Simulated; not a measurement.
# Li7O3: results and run times by method

Li7O3 has 10 atoms, and is taken here with a charge of +1 and with spin multiplicity 1. A run at the CCSD(T)/def2-TZVP level (191 basis functions) took 2.0 min, on 4 threads of an Arm Neoverse V1, building on an earlier run. Every run below took under five minutes.

Neighbour distances: Li–O 1.67 to 1.94 Å, Li–Li 2.23 to 3.09 Å. Single points, run with an electronic-structure code. Settings: no search from other starts. Each one ran with 4 threads of an Arm Neoverse V1.

| Method | Basis | Energy (hartree) | Correlation energy (hartree) | HOMO–LUMO gap (eV) | Wall time | Notes |
| --- | --- | --- | --- | --- | --- | --- |
| LDA | def2-TZVP (191 functions) | −276.13332 | – | 3.46 | 1.1 s | started from an earlier run |
| PBE-D4 | def2-TZVP (191 functions) | −278.27122 | – | 3.22 | 1.9 s | started from an earlier run |
| B97M-V | def2-TZVP (191 functions) | −278.75835 | – | 3.43 | 8.0 s | started from an earlier run |
| r²SCAN-D4 | def2-TZVP (191 functions) | −278.52251 | – | 3.94 | 4.4 s | started from an earlier run; also forces |
| HF | STO-3G (50 functions) | −273.37866 | – | 10.70 | 0.40 s |  |
| B3LYP-D4 | def2-TZVP (191 functions) | −278.73296 | – | 4.63 | 2.7 s | started from an earlier run |
| CAM-B3LYP-D4 | def2-TZVP (191 functions) | −278.53258 | – | 7.05 | 3.0 s | started from an earlier run |
| PBE0-D4 | def2-TZVP (191 functions) | −278.28191 | – | 5.10 | 2.4 s | started from an earlier run |
| B2PLYP | def2-TZVP (191 functions) | −278.49771 | – | – | 4.8 s | 3 frozen orbitals; started from an earlier run |
| RPA@PBE | def2-TZVP (191 functions) | −278.67612 | −1.67174 | – | 5.5 s | 3 frozen orbitals; started from an earlier run |
| CCSD(T) | def2-TZVP (191 functions) | −278.15663 | −1.09400 | – | 2.0 min | 3 frozen orbitals; started from an earlier run |

No ratio to PBE-D4/def2-TZVP is drawn for the higher levels, because of different settings or a start from an earlier run.

The CCSD(T)/def2-TZVP run was launched with `dft run in.yaml --threads 4 --pin off --events-out ev --progress --plain --max-ram 3916MiB`.

Times are wall-clock times, each measured once on a host shared with other jobs, which makes it rough. The times of the program are those of a development build of December 2026. Results belong to these settings; their convergence is not shown here.
